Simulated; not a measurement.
# The cost of calculations on HfN2

HfN2 has 3 atoms, and is taken here with a charge of +1 and with spin multiplicity 2. A run at the CCSDT(Q)/def2-TZVPP level (118 basis functions) needed 2.0 min, on one NVIDIA H100 GPU and 2 threads of an AMD EPYC 7R13 (Zen 3). Every run below took under five minutes.

Neighbour distances: Hf–N 2.01 Å, N–N 1.14 Å. Single points, run with an electronic-structure code. Settings: def2-TZVPP (118 functions); unrestricted; core potential.

| Method | Energy (hartree) | Correlation energy (hartree) | Wall time | Hardware | Notes |
| --- | --- | --- | --- | --- | --- |
| PBE | −157.10509 | – | 18 s | 1 × NVIDIA H100 + 2 threads, AMD EPYC 7R13 (Zen 3) |  |
| r²SCAN | −157.16632 | – | 39 s | 1 × NVIDIA H100 + 2 threads, AMD EPYC 7R13 (Zen 3) |  |
| HF | −156.12522 | – | 33 s | 1 thread, AMD EPYC 7R13 (Zen 3) |  |
| B3LYP | −157.21793 | – | 19 s | 1 × NVIDIA H100 + 2 threads, AMD EPYC 7R13 (Zen 3) |  |
| PBE0 | −157.06184 | – | 18 s | 1 × NVIDIA H100 + 2 threads, AMD EPYC 7R13 (Zen 3) |  |
| ωB97M-V | −157.09898 | – | 42 s | 1 × NVIDIA H100 + 2 threads, AMD EPYC 7R13 (Zen 3) |  |
| B2PLYP | −156.95766 | – | 12 s | 1 × NVIDIA H100 + 2 threads, AMD EPYC 7R13 (Zen 3) | 6 frozen orbitals |
| RPA@PBE | −156.76791 | −0.68872 | 24 s | 1 × NVIDIA H100 + 2 threads, AMD EPYC 7R13 (Zen 3) | 6 frozen orbitals |
| CCSD(T) | −156.56999 | −0.44477 | 42 s | 1 × NVIDIA H100 + 2 threads, AMD EPYC 7R13 (Zen 3) | 6 frozen orbitals |
| CCSDT(Q) | −156.57425 | −0.44903 | 2.0 min | 1 × NVIDIA H100 + 2 threads, AMD EPYC 7R13 (Zen 3) | 6 frozen orbitals |

No ratio to PBE is drawn for the higher levels, because of searches for a lower state. ⟨S²⟩ of the unrestricted determinant reaches 1.71, against 0.75 for a pure spin state. CCSDT(Q) lies 4.26 millihartree below CCSD(T). The T1 diagnostic reaches 0.078, so coupled cluster is less dependable here than usual. A busy host probably lengthened the run of PBE.

The CCSDT(Q) run was launched with `dft run in.yaml --threads 2 --pin off --events-out ev --progress --plain --max-ram 16896MiB --backend cuda --devices 0, --max-vram 18GiB`.

Times are wall-clock times, each measured once on a host shared with other jobs, which makes it rough. Other jobs may have used the GPU too. The times of the program are those of a development build of December 2026. Unless noted, its times include a search for a lower state from other starts. The results hold for the settings shown, and need not be converged.
